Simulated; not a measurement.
# What HF and r²SCAN cost for C5H5F

C5H5F (SMILES CC#CC=CF) has 11 atoms, and is taken here as neutral and with spin multiplicity 1. A run at the r²SCAN-D4/def2-SVP level (109 basis functions) took 1.8 s, on 2 threads of an Intel Xeon at 2.7 GHz. Every run below took under ten seconds.

Neighbour distances: C–F 1.34 Å, C–C 1.20 to 1.44 Å, C–H 1.08 to 1.09 Å. Single points, computed with an electronic-structure code. Each one ran with 2 threads of an Intel Xeon at 2.7 GHz.
- r²SCAN-D4 (def2-SVP, 109 functions; no search from other starts): 1.8 s; energy −292.90958 hartree
- HF (STO-3G, 35 functions): 0.27 s; energy −287.85175 hartree

No ratio is drawn from the two times, since the runs differ in settings.

The r²SCAN-D4/def2-SVP run was launched with `dft run input.yaml --threads 2 --pin off --max-ram 4350MiB --events-out events.jsonl --progress --plain --runs-dir runs`.

Times are wall-clock times, each measured once on a shared host, where other jobs can slow it. The times of the program are those of a development build of December 2026. Unless noted, its times include a search for a lower state from other starts. The results hold for the settings shown, and need not be converged.
